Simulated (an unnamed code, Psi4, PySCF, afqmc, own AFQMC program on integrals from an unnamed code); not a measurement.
# What PBE and CCSDT(Q) cost for BCl3

BCl3 has 4 atoms, and is taken here as neutral and with spin multiplicity 1. A run at the CCSDT(Q)/cc-pV(T+d)Z level (147 basis functions) finished in 6.1 min in the unnamed code, on one NVIDIA H100 GPU and 2 threads of an AMD EPYC 7R13 (Zen 3).

Neighbour distances: B–Cl 1.74 Å. Single points, run with the unnamed code.

| Method | Basis | Energy (hartree) | Correlation energy (hartree) | HOMO–LUMO gap (eV) | Wall time | Hardware | Notes |
| --- | --- | --- | --- | --- | --- | --- | --- |
| BLYP | cc-pV(T+d)Z (147 functions) | −1405.62029 | – | – | 4.6 s | 1 × NVIDIA H100 + 2 threads, AMD EPYC 7R13 (Zen 3) |  |
| PBE | cc-pV(T+d)Z (147 functions) | −1405.04113 | – | 5.05 | 6.5 s | 1 × NVIDIA H100 + 2 threads, AMD EPYC 7R13 (Zen 3) |  |
| B97M-V | cc-pV(T+d)Z (147 functions) | −1405.30222 | – | – | 5.5 s | 1 × NVIDIA H100 + 2 threads, AMD EPYC 7R13 (Zen 3) |  |
| r²SCAN | 6-31G* (72 functions) | −1405.41791 | – | – | 2.6 s | 1 thread, AMD EPYC 7R13 (Zen 3) |  |
| HF | cc-pV(T+d)Z (147 functions) | −1403.37794 | – | – | 5.5 s | 1 thread, AMD EPYC 7R13 (Zen 3) | unrestricted |
| B3LYP | cc-pV(T+d)Z (147 functions) | −1405.68775 | – | – | 8.5 s | 1 × NVIDIA H100 + 2 threads, AMD EPYC 7R13 (Zen 3) |  |
| HSE06 | cc-pV(T+d)Z (147 functions) | −1405.13373 | – | – | 13 s | 1 × NVIDIA H100 + 2 threads, AMD EPYC 7R13 (Zen 3) |  |
| r²SCAN0 | cc-pV(T+d)Z (147 functions) | −1405.52844 | – | – | 7.0 s | 1 × NVIDIA H100 + 2 threads, AMD EPYC 7R13 (Zen 3) |  |
| PBE-QIDH | cc-pV(T+d)Z (147 functions) | −1404.90801 | – | – | 13 s | 1 × NVIDIA H100 + 2 threads, AMD EPYC 7R13 (Zen 3) | 16 frozen orbitals |
| RPA@PBE | cc-pV(T+d)Z (147 functions) | −1404.41504 | −1.07662 | – | 6.0 s | 1 × NVIDIA H100 + 2 threads, AMD EPYC 7R13 (Zen 3) | 16 frozen orbitals |
| CCSD(T) | cc-pV(T+d)Z (147 functions) | −1404.11583 | −0.73785 | – | 2.6 s | 1 × NVIDIA H100 + 2 threads, AMD EPYC 7R13 (Zen 3) | 16 frozen orbitals |
| CCSD(T) | cc-pV(Q+d)Z (247 functions) | −1404.19230 | −0.80242 | – | 4.3 s | 1 × NVIDIA H100 + 2 threads, AMD EPYC 7R13 (Zen 3) | 16 frozen orbitals |
| BCCD(T) | cc-pV(T+d)Z (147 functions) | −1404.11606 | −0.73808 | – | 7.5 s | 1 × NVIDIA H100 + 2 threads, AMD EPYC 7R13 (Zen 3) | 16 frozen orbitals |
| CCSDT(Q) | cc-pV(T+d)Z (147 functions) | −1404.11864 | −0.74066 | – | 6.1 min | 1 × NVIDIA H100 + 2 threads, AMD EPYC 7R13 (Zen 3) | 16 frozen orbitals |
| CCSDTQ | STO-3G (32 functions) | −1388.30550 | −0.07793 | – | 24 s | 1 thread, AMD EPYC 7R13 (Zen 3) | 16 frozen orbitals |
| full CI | STO-3G (32 functions) | −1388.30548 | – | – | 3.2 s | 1 thread, AMD EPYC 7R13 (Zen 3) | 16 frozen orbitals |

On like hardware and at like settings, full CI/STO-3G took about 0.14 times as long as CCSDTQ/STO-3G. A ratio under one can come from fewer iterations or a quieter host. CCSDT(Q)/cc-pV(T+d)Z lies 2.81 millihartree below CCSD(T)/cc-pV(T+d)Z. A busy host probably lengthened several of these runs.

Neighbour distances: B–Cl 1.74 Å. Single points, run with PySCF 2.14.0.

| Method | Basis | Energy (hartree) | Correlation energy (hartree) | HOMO–LUMO gap (eV) | Hardware | Notes |
| --- | --- | --- | --- | --- | --- | --- |
| PBE | 6-311+G** (112 functions) | −1405.01105 | – | 5.07 | 1 thread, Arm Neoverse V2 |  |
| r²SCAN | 6-311+G** (112 functions) | −1405.50391 | – | 5.71 | 1 thread, Arm Neoverse V2 |  |
| B3LYP | 6-311+G** (112 functions) | −1405.65693 | – | 6.94 | 1 thread, Arm Neoverse V2 |  |
| B2PLYP | 6-311+G** (112 functions) | −1405.14806 | – | – | 1 thread, Arm Neoverse V2 | 16 frozen orbitals |
| G₀W₀@BLYP | def2-SVP (68 functions) | – | – | 11.74 | 1 thread, Arm Neoverse V1 |  |
| CCSD(T) | 6-311+G** (112 functions) | −1403.89240 | −0.55286 | – | 1 thread, Arm Neoverse V2 | 16 frozen orbitals |

The GW gap is that between quasiparticle levels.

The geometry is the same as just above. Single points, computed with Psi4 1.11. Settings: 6-311+G** (112 functions).

| Method | Energy (hartree) | Correlation energy (hartree) | HOMO–LUMO gap (eV) | Hardware | Notes |
| --- | --- | --- | --- | --- | --- |
| PBE | −1405.01105 | – | 5.07 | 1 thread, Intel Xeon Platinum 8259CL (Cascade Lake) |  |
| r²SCAN | −1405.50368 | – | 5.71 | 1 thread, Intel Xeon Platinum 8259CL (Cascade Lake) | also forces |
| HF | −1403.33954 | – | 13.79 | 1 thread, Intel Xeon 6975P-C (Granite Rapids) | also forces |
| B3LYP | −1405.65693 | – | 6.94 | 1 thread, AMD EPYC 7R43 (Zen 3) | also forces |
| B2PLYP | −1405.14806 | – | – | 1 thread, AMD EPYC 7R43 (Zen 3) | 16 frozen orbitals; density fitting for correlation |
| MP2 | −1403.84050 | −0.50095 | – | 1 thread, Intel Xeon 6975P-C (Granite Rapids) | 16 frozen orbitals |
| MP3 | −1403.87294 | −0.53340 | – | 1 thread, Intel Xeon Platinum 8259CL (Cascade Lake) | 16 frozen orbitals |
| CCSD(T) | −1403.89240 | −0.55286 | – | 1 thread, Intel Xeon 6975P-C (Granite Rapids) | 16 frozen orbitals |

MP2 gives 91 % of the correlation energy of CCSD(T).

Neighbour distances: B–Cl 1.74 Å. Single point, computed with afqmc (an in-house AFQMC program). Settings: cc-pVDZ (68 functions); 24 correlated electrons; integrals made beforehand. AFQMC/HF (phaseless, with the HF trial state; statistical error 1.20 millihartree) result: energy −1403.85896 hartree.

The CCSDT(Q)/cc-pV(T+d)Z run was launched with `dft run in.yaml --threads 2 --pin off --events-out ev --progress --plain --max-ram 34560MiB --backend cuda --devices 0, --max-vram 37GiB`.

Times are wall-clock times, each measured once on a host shared with other jobs, which makes it rough. Other jobs may have used the GPU too. The unnamed code was a development build of December 2026, and later builds may differ in speed. Unless noted, its times include a search for a lower state from other starts. Results belong to these settings; their convergence is not shown here.
